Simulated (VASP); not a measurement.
# How long does r²SCAN take for Ti8CoN8?

The system is a supercell of composition Ti8CoN8. A run at the r²SCAN level (17 atoms, 4×4×4 k mesh) needed 89 min in VASP, with 1 MPI rank on an AMD EPYC (Zen 5).

Cell: 17 atoms, edges of 6.006 Å, angles of 60°, 9.01 Å³ per atom. Single points with forces, stress and populations, computed with VASP 6.6.1. Settings: a 4×4×4 k mesh; spin-polarised. Hardware for each run: 1 MPI rank on an AMD EPYC (Zen 5).
- PBE (plane waves to 520 eV with PAW (Co, N, Ti_sv); also fields on a grid): 30 min; no gap, pressure 30.6 GPa, largest force 0.069 eV/Å
- PBEsol (plane waves to 520 eV with PAW (Co, N, Ti_sv); also fields on a grid): 28 min; no gap, pressure 20.8 GPa, largest force 0.126 eV/Å
- r²SCAN (plane waves to 580 eV with PAW (Co, N, Ti_sv)): 89 min; no gap, pressure 29.0 GPa, largest force 0.162 eV/Å

No ratio to PBE is drawn for r²SCAN, since the runs differ in settings. The time of r²SCAN includes a first step with PBE, which took 31 min.

Each step of the r²SCAN run was launched with `mpirun -np 1 vasp_std > vasp.out`.

Times are wall-clock times, each measured once on a host shared with other jobs, which makes it rough. Some runs may not have reached the lowest state. Results belong to these settings; their convergence is not shown here.
